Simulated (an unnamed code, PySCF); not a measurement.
What PBE and CCSD(T) cost for SiH3O

SiH3O has 5 atoms, and is taken here with a charge of −1 and with spin multiplicity 1. A run at the CCSD(T)/def2-TZVPPD level (139 basis functions) needed 7.0 s in the unnamed code, on 2 threads of an Arm Neoverse V2.

Neighbour distances: Si–O 1.76 Å, Si–H 1.55 Å, O–H 0.96 Å. Single points, computed with the unnamed code. Settings: def2-TZVPPD (139 functions). Hardware for each run: 2 threads of an Arm Neoverse V2.

Method     Energy (hartree)  Correlation energy (hartree)  HOMO–LUMO gap (eV)  Wall time  Notes
PBE-D4     −366.35638        –                             –                   0.85 s
r²SCAN-D4  −366.51902        –                             –                   2.0 s
B3LYP-D4   −366.61967        –                             –                   1.3 s
PBE0-D4    −366.38129        –                             3.69                1.1 s
ωB97M-V    −366.53582        –                             –                   4.5 s
CCSD(T)    −366.01129        −0.42829                      –                   7.0 s      6 frozen orbitals

With matching settings and hardware, ωB97M-V took about 2.3 times as long as r²SCAN-D4, and CCSD(T) about 3.6 times. The highest filled level lies above zero in at least one run, where the extra charge is then held only by the finite basis.

Another geometry was used too. Neighbour distances: Si–O 1.79 Å, Si–H 1.57 Å, O–H 0.96 Å. Single points, computed with PySCF 2.14.0 (with in-house routines). Settings: ma-def2-TZVP (94 functions). Each run used 1 thread of an Intel Xeon Platinum 8259CL (Cascade Lake).

Method   Energy (hartree)  Correlation energy (hartree)  HOMO–LUMO gap (eV)  Notes
HF       −365.58105        –                             6.72                density fitting
M06-2X   −366.52876        –                             4.43                density fitting
MP2      −365.95695        −0.37588                      –                   6 frozen orbitals
CCSD(T)  −365.99541        −0.41433                      –                   6 frozen orbitals

No ratio to HF is drawn for M06-2X, MP2 or CCSD(T), since the runs differ in settings. MP2 gives 91 % of the correlation energy of CCSD(T).

The CCSD(T)/def2-TZVPPD run was launched with:
    dft run in.yaml --threads 2 --pin off --events-out ev --progress --plain --max-ram 4352MiB

Each time is the wall time of a single run on a host shared with other jobs, which makes it rough. The times of the unnamed code are those of a development build of December 2026. Unless noted, its times include a search for a lower state from other starts. The results hold for the settings shown, and need not be converged.
